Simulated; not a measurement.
# The cost of calculations on Se3

Se3 has 3 atoms, and is taken here with a charge of +1 and with spin multiplicity 4, which need not be its ground state. A run at the CCSD(T)/def2-SVP level (96 basis functions) needed 7.5 s, on 4 threads of an Arm Neoverse V1, building on an earlier run.

Neighbour distances: Se–Se 2.30 to 2.96 Å. Single points, run with an electronic-structure code. Settings: unrestricted; no search from other starts; started from an earlier run. Each run used 4 threads of an Arm Neoverse V1.

| Method | Basis | Energy (hartree) | Correlation energy (hartree) | Wall time | Notes |
| --- | --- | --- | --- | --- | --- |
| BLYP-D4 | def2-TZVP (144 functions) | −7204.49126 | – | 2.2 s |  |
| PBE-D4 | def2-TZVP (144 functions) | −7203.28962 | – | 2.1 s |  |
| r²SCAN-D4 | def2-TZVP (144 functions) | −7204.31993 | – | 5.5 s |  |
| HF | def2-TZVP (144 functions) | −7199.25627 | – | 3.8 s |  |
| B3LYP-D4 | def2-TZVP (144 functions) | −7204.45973 | – | 4.0 s |  |
| PBE0-D4 | def2-TZVP (144 functions) | −7203.50415 | – | 4.2 s |  |
| ωB97M-V | def2-TZVP (144 functions) | −7203.94154 | – | 15 s |  |
| MP2 | def2-TZVP (144 functions) | −7199.99413 | −0.73786 | 4.3 s | 27 frozen orbitals |
| RPA@PBE | def2-TZVP (144 functions) | −7200.31495 | −1.12193 | 3.2 s | 27 frozen orbitals |
| CCSD(T) | def2-SVP (96 functions) | −7199.03547 | −0.68084 | 7.5 s | 27 frozen orbitals |

No ratio to PBE-D4/def2-TZVP is drawn for the higher levels, because of different settings or a start from an earlier run.

The CCSD(T)/def2-SVP run was launched with `dft run in.yaml --threads 4 --pin off --events-out ev --progress --plain --max-ram 3916MiB`.

Times are wall-clock times, each measured once on a shared host, where other jobs can slow it. The times of the program are those of a development build of December 2026. The results hold for the settings shown, and need not be converged.
